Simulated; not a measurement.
# HgH2 at 4 levels of theory: results, times and hardware

HgH2 has 3 atoms, and is taken here with a charge of +1 and with spin multiplicity 2. A run at the CCSD(T)/def2-TZVPP level (87 basis functions) needed 7.0 s, on 4 threads of an Intel Xeon at 2.5 GHz, building on an earlier run.

Neighbour distances: Hg–H 1.65 Å. Single points, run with an electronic-structure code. Settings: unrestricted; core potential. Each one ran with 4 threads of an Intel Xeon at 2.5 GHz.
- PBE-D4 (def2-TZVP, 55 functions; no search from other starts; started from an earlier run): 0.96 s; energy −154.30342 hartree
- r²SCAN-D4 (def2-TZVP, 55 functions; no search from other starts; started from an earlier run): 1.7 s; energy −154.33778 hartree
- PBE0-D4 (def2-TZVP, 55 functions): 1.2 s; energy −154.26398 hartree
- CCSD(T) (def2-TZVPP, 87 functions; no frozen orbitals; no search from other starts; started from an earlier run): 7.0 s; energy −153.92977 hartree, correlation energy −0.64019 hartree

No ratio to PBE-D4/def2-TZVP is drawn for r²SCAN-D4/def2-TZVP, PBE0-D4/def2-TZVP or CCSD(T)/def2-TZVPP, because of different settings or a start from an earlier run.

The CCSD(T)/def2-TZVPP run was launched with `dft run in.yaml --threads 4 --pin off --events-out ev --progress --plain --max-ram 3916MiB`.

Each time is the wall time of a single run on a host shared with other jobs, which makes it rough. The program was a development build of December 2026, and later builds may differ in speed. Unless noted, its times include a search for a lower state from other starts. The results hold for the settings shown, and need not be converged.
